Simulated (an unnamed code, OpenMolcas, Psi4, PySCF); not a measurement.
# SiNH4: results and run times by method

SiNH4 (SMILES [NH][SiH3]) has 6 atoms, and is taken here as neutral and with spin multiplicity 4, which need not be its ground state. A run at the CCSD(T)/def2-TZVP level (92 basis functions) finished in 40 s in the unnamed code, on 1 thread of an Arm Neoverse V2.

Neighbour distances: Si–N 1.75 Å, Si–H 1.48 to 1.49 Å, N–H 1.02 Å. Single points, run with the unnamed code. Settings: unrestricted.

| Method | Basis | Energy (hartree) | Correlation energy (hartree) | Wall time | Hardware | Notes |
| --- | --- | --- | --- | --- | --- | --- |
| PBE | def2-TZVP (92 functions) | −346.16835 | – | 7.2 s | 1 thread, Arm Neoverse V2 |  |
| revPBE | def2-TZVP (92 functions) | −346.31604 | – | 6.9 s | 1 thread, Arm Neoverse V2 |  |
| r²SCAN | def2-TZVP (92 functions) | −346.32954 | – | 13 s | 1 thread, Arm Neoverse V2 |  |
| HF | def2-TZVP (92 functions) | −345.48571 | – | 4.2 s | 1 thread, Arm Neoverse V2 |  |
| B3LYP | def2-TZVP (92 functions) | −346.41043 | – | 8.4 s | 1 thread, Arm Neoverse V2 |  |
| CAM-B3LYP | def2-TZVP (92 functions) | −346.35468 | – | 10 s | 1 thread, Arm Neoverse V2 |  |
| ωB97M-V | def2-TZVP (92 functions) | −346.31573 | – | 78 s | 1 thread, Arm Neoverse V2 |  |
| B2PLYP | def2-TZVP (92 functions) | −346.20241 | – | 11 s | 1 thread, Arm Neoverse V2 | 6 frozen orbitals |
| MP2 | def2-TZVP (92 functions) | −345.74531 | −0.25960 | 3.6 s | 1 thread, Arm Neoverse V2 | 6 frozen orbitals |
| RPA@PBE | def2-TZVP (92 functions) | −345.98897 | −0.57365 | 13 s | 1 thread, Arm Neoverse V2 | 6 frozen orbitals |
| CCSD(T) | def2-TZVP (92 functions) | −345.80445 | −0.31874 | 40 s | 1 thread, Arm Neoverse V2 | 6 frozen orbitals |
| CCSDT | STO-3G (18 functions) | −341.36848 | −0.08718 | 0.99 s | 1 thread, Arm Neoverse V1 | 6 frozen orbitals |
| CCSDT(Q) | STO-3G (18 functions) | −341.36851 | −0.08720 | 1.2 s | 1 thread, Arm Neoverse V1 | 6 frozen orbitals |
| CCSDTQ | STO-3G (18 functions) | −341.36852 | −0.08721 | 37 s | 1 thread, Arm Neoverse V1 | 6 frozen orbitals |
| full CI | STO-3G (18 functions) | −341.36850 | – | 3.6 s | 1 thread, Arm Neoverse V1 | 6 frozen orbitals |

No ratio to PBE/def2-TZVP is drawn for the higher levels, because of different hardware or settings or searches for a lower state. MP2/def2-TZVP gives 81 % of the correlation energy of CCSD(T)/def2-TZVP. The T1 diagnostic reaches 0.052, so coupled cluster is less dependable here than usual.

The geometry is the same as above. Single points, computed with Psi4 1.11. Settings: def2-TZVP (92 functions); unrestricted.

| Method | Energy (hartree) | Correlation energy (hartree) | Dipole (D) | Hardware | Notes |
| --- | --- | --- | --- | --- | --- |
| PBE | −346.16835 | – | 0.86 | 1 thread, Intel Xeon Platinum 8175M (Skylake) |  |
| r²SCAN | −346.32953 | – | 1.12 | 1 thread, AMD EPYC 7R43 (Zen 3) | also forces |
| HF | −345.48571 | – | 2.00 | 1 thread, AMD EPYC 7R43 (Zen 3) |  |
| B3LYP | −346.41043 | – | 1.03 | 1 thread, AMD EPYC 7R43 (Zen 3) | also forces |
| B2PLYP | −346.20239 | – | – | 1 thread, Intel Xeon Platinum 8488C (Sapphire Rapids) | 6 frozen orbitals |
| MP2 | −345.74531 | −0.25960 | – | 1 thread, AMD EPYC 7R43 (Zen 3) | 6 frozen orbitals |
| MP3 | −345.78131 | −0.29560 | – | 1 thread, Intel Xeon Platinum 8175M (Skylake) | 6 frozen orbitals |
| CCSD | −345.79315 | −0.30745 | – | 1 thread, AMD EPYC 7R43 (Zen 3) | 6 frozen orbitals |

MP2 gives 84 % of the correlation energy of CCSD. The T1 diagnostic reaches 0.073, so coupled cluster is less dependable here than usual.

The geometry is the same as above. Single points, run with PySCF 2.14.0. Settings: STO-3G (18 functions); unrestricted. Hardware for each run: 1 thread of an Intel Xeon Platinum 8375C (Ice Lake).

| Method | Energy (hartree) | Correlation energy (hartree) | Dipole (D) | Notes |
| --- | --- | --- | --- | --- |
| PBE | −341.89177 | – | 1.54 |  |
| r²SCAN | −342.08286 | – | 1.83 |  |
| PBE0 | −341.94942 | – | 1.94 |  |
| B2PLYP | −341.88935 | – | – | 6 frozen orbitals |
| MP2 | −341.33628 | −0.05498 | – | 6 frozen orbitals |
| CISD | −341.36318 | −0.08187 | – | 6 frozen orbitals |
| CCSD(T) | −341.36797 | −0.08666 | – | 6 frozen orbitals |
| CCSDT | −341.36848 | −0.08718 | – | 6 frozen orbitals |

CCSDT lies 0.51 millihartree below CCSD(T).

The geometry is the same as above. Single points, computed with OpenMolcas 26.06. Settings: def2-TZVP (92 functions). Each run used 1 thread of an Arm Neoverse V1.

| Method | Energy (hartree) | Dipole (D) | Notes |
| --- | --- | --- | --- |
| PBE | −346.16835 | 0.86 | unrestricted |
| r²SCAN | −346.32956 | 1.12 | unrestricted |
| HF | −345.48571 | 2.00 | unrestricted |
| PBE0 | −346.19304 | 1.32 | unrestricted |
| CCSD(T) | −345.80432 | – | 6 frozen orbitals; restricted open-shell |

The CCSD(T)/def2-TZVP (unnamed code) run was launched with `dft run in.yaml --threads 1 --pin off --max-ram 3480MiB --events-out events.jsonl --progress --plain --runs-dir runs`.

Times are wall-clock times, each measured once on a shared host, where other jobs can slow it. The times of the unnamed code are those of a development build of December 2026. Unless noted, its times include a search for a lower state from other starts. Results belong to these settings; their convergence is not shown here.
